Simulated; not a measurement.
# What PBEsol and HSE06 cost for BaSr3Ti4O12

The system is a periodic cell of composition BaSr3Ti4O12. A run at the HSE06 level (40 atoms, 1×1×1 k mesh) took 46 s, on one NVIDIA H100 GPU and 2 threads of an AMD EPYC 7R13 (Zen 3).

Cell: 40 atoms, edges of 7.836 Å, angles of 90°, 12.03 Å³ per atom. Single point with forces, populations and analysis of states, run with an electronic-structure code. Settings: plane waves to 420 eV with PAW; a 1×1×1 k mesh; no spin polarisation. HSE06 took 46 s on one NVIDIA H100 GPU and 2 threads of an AMD EPYC 7R13 (Zen 3). Result: gap 3.39 eV, largest force 2.149 eV/Å.

The forces show that the atoms are well away from equilibrium.

Starting cell: 40 atoms, edges of 7.813 Å, angles of 90°, 11.92 Å³ per atom. Relaxation of the atoms and part of the cell, computed with an electronic-structure code. Further output: populations. Settings: plane waves to 420 eV with PAW; a 1×1×1 shifted k mesh; no spin polarisation; symmetry off. PBEsol took 46 s on one NVIDIA H100 GPU and 2 threads of an AMD EPYC 7R13 (Zen 3). Result: relaxed volume 12.03 Å³/atom, gap 2.82 eV.

The HSE06 run was launched with `dft run in.yaml --threads 2 --pin off --max-ram 30400MiB --runs-dir r --events-out ev --progress --plain --backend cuda --devices 0, --max-vram 18GiB`.

Each time is the wall time of a single run on a shared host, where other jobs can slow it. Other jobs may have used the GPU too. The times of the program are those of a development build of December 2026. Gaps are read on the k mesh, which can miss the band edges. The 1×1×1 mesh is coarse, and a denser one would cost more. The results hold for the settings shown, and need not be converged.
